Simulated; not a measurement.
# C4H8FNSi2 at 3 levels of theory: results, times and hardware

C4H8FNSi2 (SMILES N#CC=CC[SiH](F)[SiH3]) has 16 atoms, and is taken here as neutral and with spin multiplicity 1. A run at the CCSD(T)/def2-SVP level (160 basis functions) took 74 s, on 2 threads of an Intel Xeon at 2.7 GHz.

Neighbour distances include: Si–Si 2.35 Å, Si–F 1.64 Å, Si–C 1.90 Å, C–N 1.16 Å. Single points, computed with an electronic-structure code. Each one ran with 2 threads of an Intel Xeon at 2.7 GHz.
- MP2 (def2-TZVPP, 382 functions; 16 frozen orbitals): 33 s; energy −889.38832 hartree, correlation energy −1.32099 hartree
- CCSD(T) (def2-SVP, 160 functions; 16 frozen orbitals): 74 s; energy −888.66271 hartree, correlation energy −1.16983 hartree

No ratio is drawn from the two times, since the runs differ in settings.

Another geometry was used too. Neighbour distances include: Si–Si 2.31 Å, Si–F 1.62 Å, Si–C 1.93 Å, C–N 1.15 Å. Single point, run with an electronic-structure code. Settings: def2-SVP (160 functions); no search from other starts. r²SCAN-D4 took 3.6 s on 2 threads of an Intel Xeon at 2.7 GHz. Result: energy −890.19739 hartree.

The CCSD(T)/def2-SVP run was launched with `dft run input.yaml --threads 2 --pin off --max-ram 5220MiB --events-out events.jsonl --progress --plain --runs-dir runs`.

Times are wall-clock times, each measured once on a host shared with other jobs, which makes it rough. The times of the program are those of a development build of December 2026. Unless noted, its times include a search for a lower state from other starts. Results belong to these settings; their convergence is not shown here.
